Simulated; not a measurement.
# BSiNH3BrCl: results and run times by method

BSiNH3BrCl (SMILES ClB=[NH+][SiH2]Br) has 8 atoms, and is taken here with a charge of +1 and with spin multiplicity 1. A run at the r²SCAN-D4/def2-SVP level (111 basis functions) finished in 1.1 s, on 2 threads of an Intel Xeon 6975P-C (Granite Rapids).

Neighbour distances include: Si–Br 2.17 Å, B–Cl 1.57 Å, Si–N 1.86 Å, B–N 1.32 Å. Single points, computed with an electronic-structure code. Each one ran with 2 threads of an Intel Xeon 6975P-C (Granite Rapids).

| Method | Basis | Energy (hartree) | HOMO–LUMO gap (eV) | Wall time | Notes |
| --- | --- | --- | --- | --- | --- |
| r²SCAN-D4 | def2-SVP (111 functions) | −3404.37344 | 4.19 | 1.1 s | no search from other starts |
| HF | STO-3G (49 functions) | −3364.62602 | – | 0.18 s |  |

No cost ratio is given, since the runs differ in settings.

The r²SCAN-D4/def2-SVP run was launched with `dft run input.yaml --threads 2 --pin off --max-ram 4350MiB --events-out events.jsonl --progress --plain --runs-dir runs`.

Times are wall-clock times, each measured once on a host shared with other jobs, which makes it rough. The times of the program are those of a development build of December 2026. Unless noted, its times include a search for a lower state from other starts. Results belong to these settings; their convergence is not shown here.
